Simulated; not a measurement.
# Timings for LaAl47N48: PBEsol and HSE06

The system is a supercell of composition LaAl47N48 with a charge of +1 per cell. A relaxation of the atoms at the HSE06 level (96 atoms, 1×1×1 shifted k mesh) needed 48 s, on one NVIDIA GB200 GPU and 8 threads of an Arm Neoverse V2. Every run below took under a minute.

Starting cell: 96 atoms, edges of 9.341, 10.787 and 9.967 Å, angles of 90°, 10.46 Å³ per atom. Relaxation of the atoms, run with an electronic-structure code. Further output: populations and analysis of states. Settings: plane waves to 420 eV with PAW; a 1×1×1 shifted k mesh; spin-polarised; symmetry off. HSE06 took 48 s on one NVIDIA GB200 GPU and 8 threads of an Arm Neoverse V2. Result: gap 1.52 eV, net moment 1.00 μB.

Starting cell: 96 atoms, edges of 9.341, 10.787 and 9.967 Å, angles of 90°, 10.46 Å³ per atom. Its atoms' positions may differ from those above. Relaxation of the atoms, run with an electronic-structure code. Further output: populations. Settings: plane waves to 420 eV with PAW; a 1×1×1 shifted k mesh; spin-polarised; symmetry off. PBEsol took 8.4 s on one NVIDIA GB200 GPU and 8 threads of an Arm Neoverse V2. Result: gap 0.33 eV, net moment 1.00 μB.

The HSE06 run was launched with `dft run in.yaml --threads 8 --pin off --max-ram 118750MiB --runs-dir r --events-out ev --progress --plain --backend cuda --devices 0, --max-vram 170GiB`.

Times are wall-clock times, each measured once on a host shared with other jobs, which makes it rough. Other jobs may have used the GPU too. The program was a development build of December 2026, and later builds may differ in speed. With spin, its times can include a search for a lower state. Gaps lie between the cell's highest filled and lowest empty level on the k mesh. The results hold for the settings shown, and need not be converged.
